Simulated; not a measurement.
# BNO2: results and run times by method

BNO2 (SMILES n1[b-]2o[o+]1-2) has 4 atoms, and is taken here as neutral and with spin multiplicity 1. A run at the r²SCAN-D4/def2-SVP level (56 basis functions) finished in 1.6 s, on 1 thread of an Intel Xeon at 2.5 GHz (Skylake/Cascade Lake). Every run below took under ten seconds.

Neighbour distances: O–O 1.45 Å, N–O 1.48 Å, B–O 1.32 to 1.67 Å, B–N 1.32 Å. Single points, run with an electronic-structure code. Each one ran with 1 thread of an Intel Xeon at 2.5 GHz (Skylake/Cascade Lake).

| Method | Basis | Energy (hartree) | Wall time | Notes |
| --- | --- | --- | --- | --- |
| r²SCAN-D4 | def2-SVP (56 functions) | −229.51233 | 1.6 s | no search from other starts |
| HF | STO-3G (20 functions) | −225.61062 | 0.28 s |  |

No ratio is drawn from the two times, since the runs differ in settings.

The r²SCAN-D4/def2-SVP run was launched with `dft run input.yaml --threads 1 --pin off --max-ram 2610MiB --events-out events.jsonl --progress --plain --runs-dir runs`.

Times are wall-clock times, each measured once on a shared host, where other jobs can slow it. The program was a development build of December 2026, and later builds may differ in speed. Unless noted, its times include a search for a lower state from other starts. Results belong to these settings; their convergence is not shown here.
